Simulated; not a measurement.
# GaBSiH5: results and run times by method

GaBSiH5 has 8 atoms, and is taken here as neutral and with spin multiplicity 2. A run at the r²SCAN-D4/def2-SVP level (89 basis functions) finished in 3.6 s, on 2 threads of an Arm Neoverse V2. Every run below took under ten seconds.

Neighbour distances: Ga–Si 2.70 Å, B–Si 2.03 Å, Si–H 1.50 Å, B–H 1.18 to 1.23 Å. Single points, computed with an electronic-structure code. Settings: unrestricted. Each one ran with 2 threads of an Arm Neoverse V2.
- r²SCAN-D4 (def2-SVP, 89 functions; no search from other starts): 3.6 s; energy −2241.72600 hartree
- HF (STO-3G, 37 functions): 4.5 s; energy −2213.76110 hartree

No cost ratio is given, since the runs differ in settings. ⟨S²⟩ of the unrestricted determinant reaches 1.81, against 0.75 for a pure spin state.

The r²SCAN-D4/def2-SVP run was launched with `dft run input.yaml --threads 2 --pin off --max-ram 4350MiB --events-out events.jsonl --progress --plain --runs-dir runs`.

Each time is the wall time of a single run on a host shared with other jobs, which makes it rough. The times of the program are those of a development build of December 2026. Unless noted, its times include a search for a lower state from other starts. The results hold for the settings shown, and need not be converged.
